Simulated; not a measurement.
Timings for Ca13Mg3O16: PBEsol and HSE06

The system is a periodic cell of composition Ca13Mg3O16. A run at the HSE06 level (64 atoms, 1×1×1 k mesh) took 3.6 min, on 7 threads of an Arm Neoverse V2. Every run below took under five minutes.

Cell: 64 atoms, space group P1, edges of 9.367 Å, angles of 90°, 12.84 Å³ per atom. Single point with forces, populations and analysis of states, run with an electronic-structure code. Settings: plane waves to 420 eV with PAW; a 1×1×1 k mesh; no spin polarisation. HSE06 took 3.6 min on 7 threads of an Arm Neoverse V2. Result: gap 5.56 eV, largest force 0.117 eV/Å.

Starting cell: 64 atoms, space group P1, edges of 9.325 Å, angles of 90°, 12.67 Å³ per atom. Relaxation of the atoms and part of the cell, run with an electronic-structure code. Further output: populations. Settings: plane waves to 420 eV with PAW; a 1×1×1 shifted k mesh; no spin polarisation; symmetry off. PBEsol took 2.3 min on 7 threads of an Arm Neoverse V2. Result: relaxed volume 12.84 Å³/atom, gap 4.50 eV.

The HSE06 run was launched with:
    dft run in.yaml --threads 7 --pin off --max-ram 26600MiB --runs-dir r --events-out ev --progress --plain

Times are wall-clock times, each measured once on a host shared with other jobs, which makes it rough. The times of the program are those of a development build of December 2026. Gaps are read on the k mesh, which can miss the band edges. Results belong to these settings; their convergence is not shown here.
